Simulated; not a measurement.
# How long does r²SCAN take for C5H6F2Se?

C5H6F2Se (SMILES C=CC1(F)C[Se]C1F) has 14 atoms, and is taken here as neutral and with spin multiplicity 1. A run at the r²SCAN-D4/def2-SVP level (160 basis functions) took 1.8 s, on 4 threads of an Intel Xeon Platinum 8488C (Sapphire Rapids). Every run below took under ten seconds.

Neighbour distances: C–Se 1.98 to 1.99 Å, C–F 1.35 to 1.38 Å, C–C 1.32 to 1.55 Å, C–H 1.08 to 1.09 Å. Single points, computed with an electronic-structure code. Each run used 4 threads of an Intel Xeon Platinum 8488C (Sapphire Rapids).
- r²SCAN-D4 (def2-SVP, 160 functions; no search from other starts): 1.8 s; energy −2794.52658 hartree
- HF (STO-3G, 59 functions): 0.38 s; energy −2760.09753 hartree

No ratio is drawn from the two times, since the runs differ in settings.

The r²SCAN-D4/def2-SVP run was launched with `dft run input.yaml --threads 4 --pin off --max-ram 7830MiB --events-out events.jsonl --progress --plain --runs-dir runs`.

Times are wall-clock times, each measured once on a shared host, where other jobs can slow it. The program was a development build of December 2026, and later builds may differ in speed. Unless noted, its times include a search for a lower state from other starts. Results belong to these settings; their convergence is not shown here.
